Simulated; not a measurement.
# C3H2F2O: results and run times by method

C3H2F2O (SMILES FC1=CC(F)O1) has 8 atoms, and is taken here as neutral and with spin multiplicity 1. A run at the r²SCAN-D4/def2-SVP level (94 basis functions) took 1.6 s, on 2 threads of an Arm Neoverse V1. Every run below took under ten seconds.

Neighbour distances: C–F 1.31 to 1.34 Å, C–O 1.37 to 1.44 Å, C–C 1.33 to 1.51 Å, C–H 1.06 to 1.09 Å. Single points, computed with an electronic-structure code. Each run used 2 threads of an Arm Neoverse V1.

| Method | Basis | Energy (hartree) | Wall time | Notes |
| --- | --- | --- | --- | --- |
| r²SCAN-D4 | def2-SVP (94 functions) | −389.86756 | 1.6 s | no search from other starts |
| HF | STO-3G (32 functions) | −383.22009 | 0.14 s |  |

No cost ratio is given, since the runs differ in settings.

The r²SCAN-D4/def2-SVP run was launched with `dft run input.yaml --threads 2 --pin off --max-ram 4350MiB --events-out events.jsonl --progress --plain --runs-dir runs`.

Times are wall-clock times, each measured once on a shared host, where other jobs can slow it. The times of the program are those of a development build of December 2026. Unless noted, its times include a search for a lower state from other starts. Results belong to these settings; their convergence is not shown here.
